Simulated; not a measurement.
# CH6NOSbSi: results and run times by method

CH6NOSbSi has 11 atoms, and is taken here with a charge of −1 and with spin multiplicity 2. A run at the PBE-QIDH/def2-mTZVP level (138 basis functions) finished in 19 s, on 4 threads of an Intel Xeon 6975P-C (Granite Rapids). Every run below took under a minute.

Neighbour distances include: C–Sb 2.17 Å, Si–O 1.67 Å, C–O 1.35 Å, C–N 1.26 Å. Single point, computed with an electronic-structure code. Settings: def2-SVP (116 functions); unrestricted; core potential. ωB97 took 10 s on 4 threads of an Intel Xeon 6975P-C (Granite Rapids). Result: energy −701.12380 hartree.

Another geometry was used too. Neighbour distances include: C–Sb 2.21 Å, Si–O 1.59 Å, C–O 1.45 Å, C–N 1.14 Å. The geometry need not be a minimum. Single point with forces, run with an electronic-structure code. Settings: def2-mTZVP (138 functions); unrestricted; core potential. PBE-QIDH (12 frozen orbitals) took 19 s on 4 threads of an Intel Xeon 6975P-C (Granite Rapids). Result: energy −700.61504 hartree.

The PBE-QIDH/def2-mTZVP run was launched with `dft run in.yaml --threads 4 --pin off --events-out ev --progress --plain --max-ram 10444MiB`.

Times are wall-clock times, each measured once on a host shared with other jobs, which makes it rough. The program was a development build of December 2026, and later builds may differ in speed. Unless noted, its times include a search for a lower state from other starts. Results belong to these settings; their convergence is not shown here.
